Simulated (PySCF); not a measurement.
# Timings for C6H14N: HCTH407 and PBE0

C6H14N (SMILES CC1CC[NH2+]CC1) has 21 atoms, and is taken here with a charge of +1 and with spin multiplicity 1. An NMR calculation at the PBE0/pcSseg-1 level (189 basis functions) took 28 s in PySCF, on 1 thread of an Arm Neoverse V1.

Neighbour distances: C–N 1.49 Å, C–C 1.52 to 1.53 Å, N–H 1.03 Å, C–H 1.09 Å. NMR calculations with field gradients, computed with PySCF 2.14.0 (with in-house routines). Settings: density fitting. Hardware for each run: 1 thread of an Arm Neoverse V1.
- HCTH407 (6-31G-J, 140 functions): 35 s; mean C shielding 148.9 ppm, mean H shielding 30.22 ppm, HOMO–LUMO gap 7.19 eV
- PBE0 (pcSseg-1, 189 functions): 28 s; mean C shielding 148.2 ppm, mean H shielding 29.09 ppm, HOMO–LUMO gap 9.09 eV

No ratio is drawn from the two times, since the runs differ in settings.

Times are wall-clock times, each measured once on a shared host, where other jobs can slow it. Results belong to these settings; their convergence is not shown here.
